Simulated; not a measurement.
# Timings for AlSiNH5: PBE, CCSD(T) and more

AlSiNH5 has 8 atoms, and is taken here with a charge of −1 and with spin multiplicity 1. A run at the CCSD(T)/def2-TZVPPD level (218 basis functions) took 75 s, on 2 threads of an Arm Neoverse V1. Every run below took under five minutes.

Neighbour distances: Al–Si 2.63 Å, Al–N 1.84 Å, Si–H 1.52 Å, N–H 1.01 Å. Single points, computed with an electronic-structure code. Settings: def2-TZVPPD (218 functions). Each one ran with 2 threads of an Arm Neoverse V1.
- PBE-D4: 2.9 s; energy −589.40781 hartree
- r²SCAN-D4: 6.0 s; energy −589.67036 hartree
- B3LYP-D4: 4.0 s; energy −589.82306 hartree
- PBE0-D4: 3.7 s; energy −589.45963 hartree, HOMO–LUMO gap 3.51 eV
- ωB97M-V: 14 s; energy −589.68658 hartree
- CCSD(T) (11 frozen orbitals): 75 s; energy −588.76760 hartree, correlation energy −0.50465 hartree

At the same numerical settings on the same kind of machine, r²SCAN-D4 took about 2.1 times as long as PBE-D4, ωB97M-V about 4.6 times and CCSD(T) about 26 times.

The CCSD(T) run was launched with `dft run in.yaml --threads 2 --pin off --events-out ev --progress --plain --max-ram 4352MiB`.

Times are wall-clock times, each measured once on a shared host, where other jobs can slow it. The program was a development build of December 2026, and later builds may differ in speed. Unless noted, its times include a search for a lower state from other starts. The results hold for the settings shown, and need not be converged.
